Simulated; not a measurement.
Timings for WNCl: PBE, CCSDT(Q) and more

WNCl has 3 atoms, and is taken here with a charge of +1 and with spin multiplicity 6, which need not be its ground state. A run at the CCSDT(Q)/def2-SVP level (64 basis functions) finished in 27 s, on one NVIDIA H100 GPU and 2 threads of an AMD EPYC 7R13 (Zen 3). Every run below took under five minutes.

Neighbour distances: W–Cl 2.29 Å, W–N 1.75 Å. Single points, computed with an electronic-structure code. Settings: def2-SVP (64 functions); unrestricted; core potential.

Method    Energy (hartree)  Correlation energy (hartree)  Wall time  Hardware                                            Notes
PBE       −581.15995        –                             25 s       1 thread, AMD EPYC 7R13 (Zen 3)
B97M-V    −581.22751        –                             2.0 min    1 thread, AMD EPYC 7R13 (Zen 3)
r²SCAN    −581.34915        –                             43 s       1 thread, AMD EPYC 7R13 (Zen 3)
HF        −579.76633        –                             6.0 s      1 thread, AMD EPYC 7R13 (Zen 3)
B3LYP     −581.39349        –                             16 s       1 thread, AMD EPYC 7R13 (Zen 3)
PBE0      −581.13501        –                             29 s       1 thread, AMD EPYC 7R13 (Zen 3)
ωB97M-V   −581.21769        –                             39 s       1 thread, AMD EPYC 7R13 (Zen 3)
B2PLYP    −580.95360        –                             66 s       1 thread, AMD EPYC 7R13 (Zen 3)                     10 frozen orbitals
RPA@PBE   −580.32087        −0.65065                      25 s       1 thread, AMD EPYC 7R13 (Zen 3)                     10 frozen orbitals
CCSD(T)   −580.14720        −0.38087                      59 s       1 thread, AMD EPYC 7R13 (Zen 3)                     10 frozen orbitals
CCSDT(Q)  −580.15462        −0.38828                      27 s       1 × NVIDIA H100 + 2 threads, AMD EPYC 7R13 (Zen 3)  10 frozen orbitals

No ratio to PBE is drawn for the higher levels, because of different hardware or searches for a lower state. CCSDT(Q) lies 7.42 millihartree below CCSD(T). The T1 diagnostic reaches 0.067, so coupled cluster is less dependable here than usual.

The CCSDT(Q) run was launched with:
    dft run in.yaml --threads 2 --pin off --events-out ev --progress --plain --max-ram 24576MiB --backend cuda --devices 0, --max-vram 18GiB

Times are wall-clock times, each measured once on a host shared with other jobs, which makes it rough. Other jobs may have used the GPU too. The program was a development build of December 2026, and later builds may differ in speed. Unless noted, its times include a search for a lower state from other starts. Results belong to these settings; their convergence is not shown here.
